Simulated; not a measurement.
What PBE and PBE0 cost for KPt3

KPt3 has 4 atoms, and is taken here as neutral and with spin multiplicity 2. A run at the PBE0-D4/def2-TZVP level (153 basis functions) took 15 s, on 4 threads of an Arm Neoverse V2, building on an earlier run. Every run below took under a minute.

Neighbour distances: Pt–Pt 2.37 to 2.38 Å, K–Pt 3.15 to 3.27 Å. Single points, run with an electronic-structure code. Settings: def2-TZVP (153 functions); unrestricted; no search from other starts; core potential; started from an earlier run. Each one ran with 4 threads of an Arm Neoverse V2.

Method        Energy (hartree)  Dipole (D)  Wall time  Notes
PBE-D4        −957.95590        7.88        9.0 s      also forces
revPBE-D4     −958.19728        –           7.0 s
r²SCAN-D4     −958.13847        –           19 s
CAM-B3LYP-D4  −957.83697        –           20 s
PBE0-D4       −957.79555        –           15 s

No ratio to PBE-D4 is drawn for r²SCAN-D4, CAM-B3LYP-D4 or PBE0-D4, since the runs differ in settings. ⟨S²⟩ of the unrestricted determinant reaches 1.55, against 0.75 for a pure spin state.

The PBE0-D4 run was launched with:
    dft run in.yaml --threads 4 --pin off --events-out ev --progress --plain --max-ram 3916MiB

Each time is the wall time of a single run on a host shared with other jobs, which makes it rough. The times of the program are those of a development build of December 2026. The results hold for the settings shown, and need not be converged.
